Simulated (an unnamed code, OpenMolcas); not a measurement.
# How long does CCSD(T) take for C2H2O2?

C2H2O2 (SMILES O=C=CO) has 6 atoms, and is taken here as neutral and with spin multiplicity 1. A run at the CCSD(T)/def2-TZVPP level (152 basis functions) needed 25 s in the unnamed code, on 2 threads of an Arm Neoverse V1.

Neighbour distances: C–O 1.16 to 1.38 Å, C–C 1.32 Å, O–H 0.96 Å, C–H 1.08 Å. Single points, run with the unnamed code. Each run used 2 threads of an Arm Neoverse V1.

| Method | Basis | Energy (hartree) | Correlation energy (hartree) | HOMO–LUMO gap (eV) | Dipole (D) | Wall time | Notes |
| --- | --- | --- | --- | --- | --- | --- | --- |
| LDA | def2-TZVPP (152 functions) | −226.12297 | – | 2.68 | – | 0.75 s |  |
| BLYP-D4 | def2-TZVPP (152 functions) | −227.86522 | – | 2.80 | – | 1.2 s |  |
| B97M-V | def2-TZVPP (152 functions) | −227.85193 | – | 3.49 | – | 4.6 s |  |
| r²SCAN-D4 | def2-TZVPP (152 functions) | −227.77883 | – | 3.26 | 2.01 | 2.7 s | also forces |
| HSE06-D4 | def2-TZVPP (152 functions) | −227.63560 | – | 4.42 | – | 1.6 s |  |
| LC-ωPBE | def2-TZVPP (152 functions) | −227.74687 | – | 10.41 | – | 1.4 s |  |
| PBE0-D4 | def2-TZVPP (152 functions) | −227.64635 | – | 5.22 | – | 1.5 s |  |
| PBE-QIDH | def2-TZVPP (152 functions) | −227.60359 | – | – | – | 2.8 s | 4 frozen orbitals |
| MP2 | def2-QZVPP (288 functions) | −227.49458 | −0.82540 | – | – | 8.5 s | 4 frozen orbitals |
| RPA@PBE | def2-TZVPP (152 functions) | −227.79327 | −1.17998 | – | – | 3.0 s | 4 frozen orbitals |
| CCSD(T) | def2-TZVPP (152 functions) | −227.46964 | −0.81066 | – | – | 25 s | 4 frozen orbitals |

With matching settings and hardware, PBE-QIDH/def2-TZVPP took about 2.3 times as long as BLYP-D4/def2-TZVPP, RPA@PBE/def2-TZVPP about 2.5 times and CCSD(T)/def2-TZVPP about 20 times. No ratio to BLYP-D4/def2-TZVPP is drawn for r²SCAN-D4/def2-TZVPP or MP2/def2-QZVPP, since the runs differ in settings.

Neighbour distances at the start: C–O 1.18 to 1.39 Å, C–C 1.34 Å, O–H 0.98 Å, C–H 1.11 Å. Geometry optimisations, run with the unnamed code.

| Method | Basis | Energy (hartree) | Dipole (D) | Wall time | Hardware |
| --- | --- | --- | --- | --- | --- |
| PBE-D4 | def2-SVP (66 functions) | −227.38399 | 2.01 | 4.6 s | 2 threads, Arm Neoverse V1 |
| r²SCAN-D4 | def2-TZVPP (152 functions) | −227.77897 | 2.00 | 10 s | 4 threads, Intel Xeon Platinum 8488C (Sapphire Rapids) |
| B3LYP-D4 | def2-TZVPP (152 functions) | −227.90464 | 2.04 | 14 s | 4 threads, Intel Xeon Platinum 8488C (Sapphire Rapids) |

No ratio to PBE-D4/def2-SVP is drawn for r²SCAN-D4/def2-TZVPP or B3LYP-D4/def2-TZVPP, since the runs differ in hardware and settings.

Another geometry was used too. Neighbour distances: C–O 1.17 to 1.39 Å, C–C 1.30 Å, O–H 0.96 Å, C–H 1.08 Å. Single points, run with OpenMolcas 26.06. Settings: def2-SVP (66 functions). Hardware for each run: 1 thread of an Arm Neoverse V1.

| Method | Energy (hartree) | Correlation energy (hartree) | HOMO–LUMO gap (eV) | Dipole (D) | Notes |
| --- | --- | --- | --- | --- | --- |
| HF | −226.37616 | – | 11.98 | 3.32 | also forces |
| PBE0 | −227.36997 | – | 4.54 | 2.93 | also forces |
| MP2 | −226.99170 | −0.61554 | – | – | 4 frozen orbitals |

The CCSD(T)/def2-TZVPP run was launched with `dft run in.yaml --threads 2 --pin off --events-out ev --progress --plain --max-ram 4352MiB`.

Times are wall-clock times, each measured once on a host shared with other jobs, which makes it rough. The unnamed code was a development build of December 2026, and later builds may differ in speed. Unless noted, its times include a search for a lower state from other starts. The results hold for the settings shown, and need not be converged.
